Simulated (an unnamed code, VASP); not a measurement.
# Hf3TiO8: results and run times by method

The system is a crystal of composition Hf3TiO8. A run at the HSE06 level (12 atoms, 4×4×4 k mesh) took 14 s in the unnamed code, on 8 threads of an AMD EPYC 9R45 (Zen 5).

Cell: 12 atoms, space group Pm-3m, edges of 4.985 Å, angles of 90°, 10.32 Å³ per atom. Single points with forces and stress, computed with the unnamed code. Settings: no spin polarisation.

| Method | Basis | k mesh | Gap (eV) | Pressure (GPa) | Largest force (eV/Å) | Wall time | Hardware |
| --- | --- | --- | --- | --- | --- | --- | --- |
| PBEsol | PAW (an earlier set), 420 eV | 4×4×4 | 1.57 | 0.0 | 0.000 | 3.2 s | 3 threads, Intel Xeon at 2.3 GHz |
| r²SCAN | PAW (an earlier set), 500 eV | 6×6×6 | 1.98 | 2.4 | 0.026 | 2.6 s | 8 threads, Intel Xeon 6975P-C (Granite Rapids) |
| HSE06 | PAW (an earlier set), 420 eV | 4×4×4 | 3.13 | 1.3 | 0.101 | 14 s | 8 threads, AMD EPYC 9R45 (Zen 5) |

No ratio to PBEsol is drawn for r²SCAN or HSE06, since the runs differ in hardware and settings. The gap is 1.56 eV wider with HSE06 than with PBEsol.

Starting cell: 12 atoms, space group Pm-3m, edges of 5.032 Å, angles of 90°, 10.62 Å³ per atom. Relaxations of cell and atoms, computed with VASP 6.6.1. Settings: no spin polarisation. Hardware for each run: 1 MPI rank on an Intel Xeon.

| Method | Basis | k mesh | Relaxed volume (Å³/atom) | Gap (eV) |
| --- | --- | --- | --- | --- |
| LDA | PAW (Hf_pv, O, Ti_sv), 600 eV | 4×4×4 | 9.96 | 1.57 |
| r²SCAN | PAW (Hf_pv, O, Ti_sv), 660 eV | 6×6×6 | 10.29 | 1.97 |

The HSE06 run was launched with `dft run input.yaml --threads 8 --pin off --max-ram 22528MiB --backend cpu --events-out ev --progress --plain --runs-dir out`.

Times are wall-clock times, each measured once on a shared host, where other jobs can slow it. The times of the unnamed code are those of a development build of December 2026. Gaps are read on the k mesh, which can miss the band edges. The results hold for the settings shown, and need not be converged.
